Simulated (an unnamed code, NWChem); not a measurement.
# CHBrF at 7 levels of theory: results, times and hardware

CHBrF has 4 atoms, and is taken here with a charge of +1 and with spin multiplicity 1. A run at the CCSD(T)/def2-TZVPP level (124 basis functions) needed 21 s in the unnamed code, on 2 threads of an AMD EPYC 7571.

Neighbour distances: C–Br 1.76 Å, C–F 1.25 Å, C–H 1.09 Å. Single points, computed with the unnamed code. Settings: def2-TZVPP (124 functions). Each run used 2 threads of an AMD EPYC 7571.

| Method | Energy (hartree) | Correlation energy (hartree) | HOMO–LUMO gap (eV) | Wall time | Notes |
| --- | --- | --- | --- | --- | --- |
| PBE-D4 | −2711.86764 | – | – | 3.6 s |  |
| r²SCAN-D4 | −2712.31002 | – | – | 7.0 s |  |
| B3LYP-D4 | −2712.41743 | – | – | 5.5 s |  |
| PBE0-D4 | −2711.94911 | – | 5.73 | 3.8 s |  |
| ωB97M-V | −2712.20353 | – | – | 14 s |  |
| CCSD(T) | −2710.70354 | −0.70041 | – | 21 s | 11 frozen orbitals |

With matching settings and hardware, r²SCAN-D4 took about 1.9 times as long as PBE-D4, ωB97M-V about 3.7 times and CCSD(T) about 5.7 times.

Another geometry was used too. Neighbour distances: C–Br 1.86 Å, C–F 1.32 Å, C–H 1.09 Å. Single point, computed with NWChem 7.3.0. Settings: jorge-DZP (78 functions), MP2 (11 frozen orbitals). Result: energy −2710.50760 hartree, correlation energy −0.66897 hartree.

The CCSD(T)/def2-TZVPP run was launched with `dft run in.yaml --threads 2 --pin off --events-out ev --progress --plain --max-ram 4352MiB`.

Times are wall-clock times, each measured once on a host shared with other jobs, which makes it rough. The times of the unnamed code are those of a development build of December 2026. Unless noted, its times include a search for a lower state from other starts. Results belong to these settings; their convergence is not shown here.
